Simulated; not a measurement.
# C4H9BOS at 2 levels of theory: results, times and hardware

C4H9BOS (SMILES S[BH2-]C1=[O+]CCC1) has 16 atoms, and is taken here as neutral and with spin multiplicity 1. A run at the CCSD(T)/def2-SVP level (147 basis functions) finished in 90 s, on 2 threads of an Intel Xeon at 2.5 GHz (Skylake/Cascade Lake). Every run below took under five minutes.

Neighbour distances include: B–S 2.00 Å, C–O 1.32 to 1.46 Å, C–C 1.50 to 1.53 Å, B–C 1.56 Å. Single points, computed with an electronic-structure code. Each run used 2 threads of an Intel Xeon at 2.5 GHz (Skylake/Cascade Lake).

| Method | Basis | Energy (hartree) | Correlation energy (hartree) | Wall time | Notes |
| --- | --- | --- | --- | --- | --- |
| MP2 | def2-TZVPP (354 functions) | −655.06637 | −1.19636 | 50 s | 11 frozen orbitals |
| CCSD(T) | def2-SVP (147 functions) | −654.51403 | −1.06978 | 90 s | 11 frozen orbitals |

No cost ratio is given, since the runs differ in settings.

The CCSD(T)/def2-SVP run was launched with `dft run input.yaml --threads 2 --pin off --max-ram 5220MiB --events-out events.jsonl --progress --plain --runs-dir runs`.

Times are wall-clock times, each measured once on a shared host, where other jobs can slow it. The program was a development build of December 2026, and later builds may differ in speed. Unless noted, its times include a search for a lower state from other starts. Results belong to these settings; their convergence is not shown here.
